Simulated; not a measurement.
# What PBE and RPA@HF cost for CH5AlS

CH5AlS has 8 atoms, and is taken here as neutral and with spin multiplicity 3, which need not be its ground state. A run at the RPA@HF/aug-cc-pVDZ level (122 basis functions) finished in 11 s, on 2 threads of an AMD EPYC 7R13 (Zen 3). Every run below took under a minute.

Neighbour distances: Al–S 2.17 Å, C–S 1.83 Å, Al–H 1.58 Å, C–H 1.09 Å. Single points, computed with an electronic-structure code. Settings: def2-TZVP (135 functions); unrestricted; no search from other starts. Each one ran with 4 threads of an Arm Neoverse V2.
- PBE-D4 (started from an earlier run): 2.0 s; energy −681.26514 hartree
- r²SCAN-D4 (started from an earlier run): 9.5 s; energy −681.55025 hartree
- PBE0-D4: 2.7 s; energy −681.32610 hartree

No ratio to PBE-D4 is drawn for r²SCAN-D4 or PBE0-D4, because of different settings or a start from an earlier run.

Another geometry was used too. Neighbour distances: Al–S 2.17 Å, C–S 1.82 Å, Al–H 1.58 Å, C–H 1.09 Å. Single point, computed with an electronic-structure code. Settings: aug-cc-pVDZ (122 functions); unrestricted. RPA@HF (11 frozen orbitals) took 11 s on 2 threads of an AMD EPYC 7R13 (Zen 3). Result: energy −680.54342 hartree, correlation energy −0.43392 hartree.

The RPA@HF/aug-cc-pVDZ run was launched with `dft run in.yaml --threads 2 --pin off --events-out ev --progress --plain --max-ram 22528MiB --backend cpu`.

Each time is the wall time of a single run on a shared host, where other jobs can slow it. The program was a development build of December 2026, and later builds may differ in speed. Unless noted, its times include a search for a lower state from other starts. Results belong to these settings; their convergence is not shown here.
